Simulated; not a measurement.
# Ge2Sb2O: results and run times by method

The system is a crystal of composition Ge2Sb2O. A run at the r²SCAN level (10 atoms, 6×6×6 k mesh) needed 87 s, on 1 thread of an Intel Xeon 6975P-C (Granite Rapids). Every run below took under ten minutes.

Cell: 10 atoms, space group Cmc2_1, edges of 6.723, 6.723 and 6.771 Å, angles of 90°, 90° and 63.1°, 27.30 Å³ per atom. Single points with forces and stress, computed with an electronic-structure code. Settings: a 6×6×6 k mesh; no spin polarisation. Each one ran with 1 thread of an Intel Xeon 6975P-C (Granite Rapids).
- PBE (plane waves to 420 eV with PAW; also bands on a path, DOS, Bader charges, populations and fields on a grid): 6.3 min; gap 0.11 eV, pressure 0.0 GPa, largest force 0.005 eV/Å
- r²SCAN (plane waves to 500 eV with PAW): 87 s; gap 0.24 eV, pressure −2.2 GPa, largest force 0.505 eV/Å

No cost ratio is given, since the runs differ in settings.

The r²SCAN run was launched with `dft run input.yaml --threads 1 --pin off --max-ram 2560MiB --backend cpu --events-out ev --progress --plain --runs-dir out`.

Each time is the wall time of a single run on a shared host, where other jobs can slow it. The program was a development build of December 2026, and later builds may differ in speed. Gaps are read on the k mesh, which can miss the band edges. Results belong to these settings; their convergence is not shown here.
